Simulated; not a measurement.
# Sr9Hf8O24: results and run times by method

The system is a supercell of composition Sr9Hf8O24 with a charge of +2 per cell. A run at the HSE06 level (41 atoms, 1×1×1 shifted k mesh) needed 2.3 min, on 7 threads of an Arm Neoverse V2. Every run below took under five minutes.

Cell: 41 atoms, edges of 8.211 Å, angles of 90°, 13.50 Å³ per atom. Single points with forces, populations and analysis of states, computed with an electronic-structure code. Settings: a 1×1×1 shifted k mesh; no spin polarisation; symmetry off. Each one ran with 7 threads of an Arm Neoverse V2.

| Method | Basis | Gap (eV) | Largest force (eV/Å) | Wall time |
| --- | --- | --- | --- | --- |
| r²SCAN | PAW, 500 eV | 4.99 | 0.055 | 20 s |
| HSE06 | PAW, 420 eV | 6.08 | 0.045 | 2.3 min |

No cost ratio is given, since the runs differ in settings.

The HSE06 run was launched with `dft run in.yaml --threads 7 --pin off --max-ram 13300MiB --runs-dir r --events-out ev --progress --plain`.

Times are wall-clock times, each measured once on a host shared with other jobs, which makes it rough. The times of the program are those of a development build of December 2026. Gaps lie between the cell's highest filled and lowest empty level on the k mesh. The 1×1×1 mesh is coarse, and a denser one would cost more. Results belong to these settings; their convergence is not shown here.
